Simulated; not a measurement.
# The cost of calculations on CNSeSn

CNSeSn (SMILES N#[C][Sn]=[Se]) has 4 atoms, and is taken here as neutral and with spin multiplicity 2. A run at the CCSD(T)/def2-SVP level (86 basis functions) took 1.8 min, on 1 thread of an Intel Xeon at 2.5 GHz (Skylake/Cascade Lake).

Neighbour distances: Sn–Se 2.51 Å, Sn–C 2.19 Å, C–N 1.17 Å. Single points, run with an electronic-structure code. Settings: unrestricted; core potential. Each run used 1 thread of an Intel Xeon at 2.5 GHz (Skylake/Cascade Lake).
- PBE0 (def2-TZVPD, 187 functions; also forces): 73 s; energy −2708.35784 hartree, dipole 4.53 D
- MP2 (def2-TZVPP, 160 functions; 15 frozen orbitals): 89 s; energy −2706.44689 hartree, correlation energy −0.87128 hartree
- CCSD(T) (def2-SVP, 86 functions; 15 frozen orbitals): 1.8 min; energy −2705.76977 hartree, correlation energy −0.61128 hartree

No ratio to PBE0/def2-TZVPD is drawn for MP2/def2-TZVPP or CCSD(T)/def2-SVP, since the runs differ in settings.

Another geometry was used too. Neighbour distances: Sn–Se 2.47 Å, Sn–C 2.23 Å, C–N 1.15 Å. Single point, run with an electronic-structure code. Settings: def2-SVP (86 functions); unrestricted; no search from other starts; core potential. r²SCAN-D4 took 7.8 s on 1 thread of an Intel Xeon at 2.5 GHz (Skylake/Cascade Lake). Result: energy −2708.35817 hartree.

The CCSD(T)/def2-SVP run was launched with `dft run input.yaml --threads 1 --pin off --max-ram 2610MiB --events-out events.jsonl --progress --plain --runs-dir runs`.

Each time is the wall time of a single run on a host shared with other jobs, which makes it rough. The program was a development build of December 2026, and later builds may differ in speed. Unless noted, its times include a search for a lower state from other starts. Results belong to these settings; their convergence is not shown here.
